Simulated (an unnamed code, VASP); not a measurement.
# Timings for Al32NO46: PBE, HSE06 and more

The system is a supercell of composition Al32NO46 with a charge of −1 per cell. A run at the HSE06 level (79 atoms, 1×1×1 k mesh) needed 7.2 min in VASP, on one NVIDIA H100 GPU and 4 MPI ranks on an AMD EPYC 7R13 (Zen 3).

Cell: 79 atoms, edges of 10.361 Å, angles of 55.3°, 8.87 Å³ per atom. Single points with forces and stress, run with VASP 6.6.1. Settings: a 1×1×1 k mesh; no spin polarisation.

| Method | Basis | Largest force (eV/Å) | Wall time | Hardware | Notes |
| --- | --- | --- | --- | --- | --- |
| PBE | PAW (Al, N, O), 520 eV | 0.025 | 5.3 min | 1 MPI rank, Intel Xeon |  |
| r²SCAN | PAW (Al, N, O), 580 eV | 0.208 | 22 min | 1 MPI rank, Intel Xeon |  |
| HSE06 | PAW (Al, N, O), 520 eV | 0.191 | 7.2 min | 1 × NVIDIA H100 + 4 MPI ranks, AMD EPYC 7R13 (Zen 3) | PRECFOCK = Fast |

No ratio to PBE is drawn for r²SCAN or HSE06, since the runs differ in hardware or settings. The times of r²SCAN and HSE06 include a first step with PBE, which took 6.7 min and 1.7 min. A busy host probably lengthened the run of HSE06.

The cell is the same as above. Single points with forces, run with the unnamed code. Settings: no spin polarisation. Each run used 8 threads of an Arm Neoverse V1.

| Method | Basis | k mesh | Gap (eV) | Largest force (eV/Å) | Notes |
| --- | --- | --- | --- | --- | --- |
| PBE | PAW (an earlier set), 420 eV | 2×2×2 shifted | 3.67 | 0.119 | started from an earlier run; also populations and analysis of states |
| r²SCAN | PAW (an earlier set), 500 eV | 1×1×1 | 4.32 | 0.197 |  |
| HSE06 | PAW (an earlier set), 420 eV | 1×1×1 | 4.91 | 0.219 | started from an earlier run; also populations and analysis of states |

No ratio to PBE is drawn for r²SCAN or HSE06, since the runs differ in settings.

Each step of the HSE06 (VASP) run was launched with `mpirun -np 4 vasp_gam > vasp.out`.

Times are wall-clock times, each measured once on a host shared with other jobs, which makes it rough. Other jobs may have used the GPU too. The unnamed code was a development build of December 2026. Gaps lie between the cell's highest filled and lowest empty level on the k mesh. The 1×1×1 mesh is coarse, and a denser one would cost more. Results belong to these settings; their convergence is not shown here.
